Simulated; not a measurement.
The cost of calculations on C5H8ClNSi

C5H8ClNSi (SMILES Cc1cc(Cl)cn1[SiH3]) has 16 atoms, and is taken here as neutral and with spin multiplicity 1. A run at the CCSD(T)/def2-SVP level (160 basis functions) finished in 47 s, on 4 threads of an Arm Neoverse V1. Every run below took under a minute.

Neighbour distances include: C–Cl 1.73 Å, Si–N 1.78 Å, C–N 1.39 Å, C–C 1.38 to 1.49 Å. Single points, computed with an electronic-structure code. Hardware for each run: 4 threads of an Arm Neoverse V1.

Method   Basis                       Energy (hartree)  Correlation energy (hartree)  Wall time  Notes
MP2      def2-TZVPP (382 functions)  −998.32327        −1.32869                      19 s       16 frozen orbitals
CCSD(T)  def2-SVP (160 functions)    −997.63512        −1.17520                      47 s       16 frozen orbitals

No cost ratio is given, since the runs differ in settings.

Another geometry was used too. Neighbour distances include: C–Cl 1.72 Å, Si–N 1.75 Å, C–N 1.37 Å, C–C 1.36 to 1.49 Å. Single point, computed with an electronic-structure code. Settings: def2-SVP (160 functions); no search from other starts. r²SCAN-D4 took 2.6 s on 4 threads of an Arm Neoverse V1. Result: energy −999.17717 hartree.

The CCSD(T)/def2-SVP run was launched with:
    dft run input.yaml --threads 4 --pin off --max-ram 7830MiB --events-out events.jsonl --progress --plain --runs-dir runs

Times are wall-clock times, each measured once on a shared host, where other jobs can slow it. The times of the program are those of a development build of December 2026. Unless noted, its times include a search for a lower state from other starts. Results belong to these settings; their convergence is not shown here.
